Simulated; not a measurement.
# BNH4SF2: results and run times by method

BNH4SF2 has 9 atoms, and is taken here as neutral and with spin multiplicity 1. A run at the CCSD(T)/def2-TZVPP level (222 basis functions) finished in 85 s, on 4 threads of an Arm Neoverse V2. Every run below took under five minutes.

Neighbour distances: B–F 1.33 to 1.34 Å, B–N 1.39 Å, S–H 1.34 Å, N–H 1.00 to 1.01 Å. No bond of normal length joins BNH2F2 and H2S, which come within 2.56 Å. The geometry need not be a minimum. Single points, run with an electronic-structure code. Each run used 4 threads of an Arm Neoverse V2.

| Method | Basis | Energy (hartree) | Correlation energy (hartree) | HOMO–LUMO gap (eV) | Wall time | Notes |
| --- | --- | --- | --- | --- | --- | --- |
| BLYP-D4 | def2-TZVPP (222 functions) | −680.16196 | – | – | 1.3 s |  |
| PBE-D4 | def2-TZVPP (222 functions) | −679.73087 | – | – | 1.1 s |  |
| B97M-V | def2-TZVPP (222 functions) | −680.02872 | – | – | 5.5 s |  |
| r²SCAN-D4 | def2-TZVPP (222 functions) | −680.04437 | – | – | 2.6 s |  |
| HF | STO-3G (33 functions) | −669.82210 | – | – | 0.10 s |  |
| B3LYP-D4 | def2-TZVPP (222 functions) | −680.23730 | – | – | 1.6 s |  |
| PBE0-D4 | def2-TZVPP (222 functions) | −679.77388 | – | 8.21 | 1.6 s |  |
| ωB97M-V | def2-TZVPP (222 functions) | −680.09460 | – | – | 5.0 s |  |
| B2PLYP | def2-TZVPP (222 functions) | −679.90298 | – | – | 3.1 s | 9 frozen orbitals |
| MP2 | def2-QZVPP (418 functions) | −679.30330 | −1.08432 | – | 11 s | 9 frozen orbitals |
| RPA@PBE | def2-TZVPP (222 functions) | −679.70645 | −1.56879 | – | 3.3 s | 9 frozen orbitals |
| CCSD(T) | def2-TZVPP (222 functions) | −679.26004 | −1.06519 | – | 85 s | 9 frozen orbitals |

On like hardware and at like settings, B2PLYP/def2-TZVPP took about 2.8 times as long as PBE-D4/def2-TZVPP, RPA@PBE/def2-TZVPP about 3.0 times and CCSD(T)/def2-TZVPP about 77 times. No ratio to PBE-D4/def2-TZVPP is drawn for MP2/def2-QZVPP, since the runs differ in settings.

The CCSD(T)/def2-TZVPP run was launched with `dft run in.yaml --threads 4 --pin off --events-out ev --progress --plain --max-ram 9574MiB`.

Each time is the wall time of a single run on a shared host, where other jobs can slow it. The times of the program are those of a development build of December 2026. Unless noted, its times include a search for a lower state from other starts. Results belong to these settings; their convergence is not shown here.
